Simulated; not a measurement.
# How long does HSE06 take for BeGa32N32?

The system is a supercell of composition BeGa32N32 with a charge of −1 per cell. A run at the HSE06 level (65 atoms, 1×1×1 shifted k mesh) took 46 s, on one NVIDIA GB300 GPU and 8 threads of an Arm Neoverse V2. Every run below took under a minute.

Cell: 65 atoms, edges of 8.996 Å, angles of 90°, 11.20 Å³ per atom. Single point with forces, populations and analysis of states, run with an electronic-structure code. Settings: plane waves to 420 eV with PAW; a 1×1×1 shifted k mesh; spin-polarised; symmetry off. HSE06 took 46 s on one NVIDIA GB300 GPU and 8 threads of an Arm Neoverse V2. Result: gap 0.37 eV, largest force 0.347 eV/Å, net moment 1.00 μB.

At one k point in this cell, the results of HSE06 may be off.

Starting cell: 65 atoms, edges of 8.996 Å, angles of 90°, 11.20 Å³ per atom. Its atoms' positions may differ from those above. Relaxation of the atoms, computed with an electronic-structure code. Further output: populations. Settings: plane waves to 420 eV with PAW; a 1×1×1 shifted k mesh; spin-polarised; symmetry off. PBEsol took 21 s on one NVIDIA GB300 GPU and 8 threads of an Arm Neoverse V2. Result: gap 0.06 eV, net moment 0.92 μB.

The HSE06 run was launched with `dft run in.yaml --threads 8 --pin off --max-ram 118750MiB --runs-dir r --events-out ev --progress --plain --backend cuda --devices 0,`.

Times are wall-clock times, each measured once on a host shared with other jobs, which makes it rough. Other jobs may have used the GPU too. The times of the program are those of a development build of December 2026. With spin, its times can include a search for a lower state. Gaps lie between the cell's highest filled and lowest empty level on the k mesh. The 1×1×1 mesh is coarse, and a denser one would cost more. Results belong to these settings; their convergence is not shown here.
